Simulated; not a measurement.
# Nb3SiTe6 at 2 levels of theory: results, times and hardware

The system is a periodic cell of composition Nb3SiTe6. A run at the r²SCAN level (40 atoms, 6×4×4 k mesh) finished in 23 min, on 8 threads of an Intel Xeon Platinum 8259CL (Cascade Lake).

Cell: 40 atoms, space group Pnma, edges of 6.322, 13.934 and 11.435 Å, angles of 90°, 25.18 Å³ per atom. Single points with forces, stress, bands on a path, DOS, populations and fields on a grid, run with an electronic-structure code. Settings: a 6×4×4 k mesh; no spin polarisation. Hardware for each run: 8 threads of an Intel Xeon Platinum 8259CL (Cascade Lake).

| Method | Basis | Gap (eV) | Pressure (GPa) | Largest force (eV/Å) | Wall time |
| --- | --- | --- | --- | --- | --- |
| PBEsol | PAW, 420 eV | none | 0.0 | 0.003 | 15 min |
| r²SCAN | PAW, 500 eV | none | 3.2 | 0.149 | 23 min |

No cost ratio is given, since the runs differ in settings.

The r²SCAN run was launched with `dft run input.yaml --threads 8 --pin off --max-ram 22528MiB --backend cpu --events-out ev --progress --plain --runs-dir out`.

Each time is the wall time of a single run on a shared host, where other jobs can slow it. The program was a development build of December 2026, and later builds may differ in speed. Results belong to these settings; their convergence is not shown here.
